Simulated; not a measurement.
# The cost of calculations on CH4AlNSi

CH4AlNSi (SMILES N#[C][AlH][SiH3]) has 8 atoms, and is taken here as neutral and with spin multiplicity 1. A run at the CCSD(T)/def2-TZVPP level (202 basis functions) took 46 s, on 2 threads of an Arm Neoverse V1.

Neighbour distances include: Al–Si 2.44 Å, Al–C 1.94 Å, C–N 1.15 Å, Si–H 1.49 Å. Single points, computed with an electronic-structure code. Settings: def2-TZVPP (202 functions). Each run used 2 threads of an Arm Neoverse V1.

| Method | Energy (hartree) | Correlation energy (hartree) | HOMO–LUMO gap (eV) | Wall time | Notes |
| --- | --- | --- | --- | --- | --- |
| PBE-D4 | −626.81220 | – | – | 2.2 s |  |
| r²SCAN-D4 | −627.10482 | – | – | 4.5 s |  |
| B3LYP-D4 | −627.27513 | – | – | 2.8 s |  |
| PBE0-D4 | −626.86541 | – | 5.49 | 2.9 s |  |
| ωB97M-V | −627.14024 | – | – | 9.5 s |  |
| CCSD(T) | −626.14420 | −0.59679 | – | 46 s | 12 frozen orbitals |

On like hardware and at like settings, r²SCAN-D4 took about 2.0 times as long as PBE-D4, ωB97M-V about 4.3 times and CCSD(T) about 21 times.

The CCSD(T) run was launched with `dft run in.yaml --threads 2 --pin off --events-out ev --progress --plain --max-ram 4352MiB`.

Each time is the wall time of a single run on a shared host, where other jobs can slow it. The times of the program are those of a development build of December 2026. Unless noted, its times include a search for a lower state from other starts. The results hold for the settings shown, and need not be converged.
